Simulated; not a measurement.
# How long does r²SCAN take for C5H9BO2?

C5H9BO2 (SMILES BC1COCC1C=O) has 17 atoms, and is taken here as neutral and with spin multiplicity 1. A run at the r²SCAN-D4/def2-SVP level (157 basis functions) took 2.6 s, on 2 threads of an Intel Xeon 6975P-C (Granite Rapids). Every run below took under ten seconds.

Neighbour distances include: C–O 1.20 to 1.41 Å, C–C 1.50 to 1.55 Å, B–C 1.57 Å, C–H 1.09 to 1.11 Å. Single points, computed with an electronic-structure code. Each run used 2 threads of an Intel Xeon 6975P-C (Granite Rapids).
- r²SCAN-D4 (def2-SVP, 157 functions; no search from other starts): 2.6 s; energy −370.69817 hartree, HOMO–LUMO gap 3.60 eV
- HF (STO-3G, 49 functions): 0.28 s; energy −364.30513 hartree

No ratio is drawn from the two times, since the runs differ in settings.

The r²SCAN-D4/def2-SVP run was launched with `dft run input.yaml --threads 2 --pin off --max-ram 5220MiB --events-out events.jsonl --progress --plain --runs-dir runs`.

Times are wall-clock times, each measured once on a shared host, where other jobs can slow it. The times of the program are those of a development build of December 2026. Unless noted, its times include a search for a lower state from other starts. Results belong to these settings; their convergence is not shown here.
